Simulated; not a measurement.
# CH5AlBFOS: results and run times by method

CH5AlBFOS (SMILES BC[O][Al]([F])[SH]) has 11 atoms, and is taken here as neutral and with spin multiplicity 1. A run at the CCSD(T)/def2-TZVPP level (278 basis functions) finished in 4.5 min, on 4 threads of an Arm Neoverse V1.

Neighbour distances include: Al–S 2.16 Å, Al–F 1.65 Å, Al–O 1.67 Å, C–O 1.41 Å. Single points, run with an electronic-structure code. Hardware for each run: 4 threads of an Arm Neoverse V1.

| Method | Basis | Energy (hartree) | Correlation energy (hartree) | HOMO–LUMO gap (eV) | Dipole (D) | Wall time | Notes |
| --- | --- | --- | --- | --- | --- | --- | --- |
| PBE-D4 | def2-TZVPP (278 functions) | −881.33894 | – | 3.87 | 2.14 | 3.0 s | also forces |
| r²SCAN-D4 | def2-TZVPP (278 functions) | −881.74849 | – | 4.57 | 2.21 | 6.0 s | also forces |
| B3LYP-D4 | def2-TZVPP (278 functions) | −881.98387 | – | 5.69 | 2.16 | 6.5 s | also forces |
| PBE0-D4 | def2-TZVPP (278 functions) | −881.40811 | – | 6.21 | – | 4.0 s |  |
| ωB97X-V | def2-TZVPP (278 functions) | −881.74364 | – | 10.77 | – | 10 s |  |
| B2PLYP | def2-TZVPP (278 functions) | −881.51600 | – | – | – | 7.0 s | 14 frozen orbitals |
| MP2 | def2-QZVPP (518 functions) | −880.60841 | −1.08377 | – | – | 28 s | 14 frozen orbitals |
| CCSD(T) | def2-TZVPP (278 functions) | −880.57852 | −1.08419 | – | – | 4.5 min | 14 frozen orbitals |

With matching settings and hardware, r²SCAN-D4/def2-TZVPP took about 2.0 times as long as PBE-D4/def2-TZVPP, and B3LYP-D4/def2-TZVPP about 2.2 times. No ratio to PBE-D4/def2-TZVPP is drawn for the other higher levels, since the runs differ in settings.

The CCSD(T)/def2-TZVPP run was launched with `dft run in.yaml --threads 4 --pin off --events-out ev --progress --plain --max-ram 10444MiB`.

Each time is the wall time of a single run on a shared host, where other jobs can slow it. The times of the program are those of a development build of December 2026. Unless noted, its times include a search for a lower state from other starts. The results hold for the settings shown, and need not be converged.
